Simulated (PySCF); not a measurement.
# Timings for C8H10O: KT3 and CAM-B3LYP

C8H10O (SMILES C#CC1CCC2OC2C1) has 19 atoms, and is taken here as neutral and with spin multiplicity 1. An NMR calculation at the CAM-B3LYP/6-31G* level (146 basis functions) finished in 78 s in PySCF, on 1 thread of an AMD EPYC. Every run below took under five minutes.

Neighbour distances: C–O 1.40 Å, C–C 1.20 to 1.54 Å, C–H 1.05 to 1.10 Å. NMR calculations, run with PySCF 2.14.0 (with in-house routines). Settings: density fitting. Each run used 1 thread of an AMD EPYC.

| Method | Basis | Mean C shielding (ppm) | Mean H shielding (ppm) | HOMO–LUMO gap (eV) | Wall time |
| --- | --- | --- | --- | --- | --- |
| KT3 | def2-SVP (176 functions) | 150.9 | 29.86 | 6.11 | 1.8 min |
| CAM-B3LYP | 6-31G* (146 functions) | 152.4 | 30.33 | 11.29 | 78 s |

No ratio is drawn from the two times, since the runs differ in settings.

Each time is the wall time of a single run on a shared host, where other jobs can slow it. The results hold for the settings shown, and need not be converged.
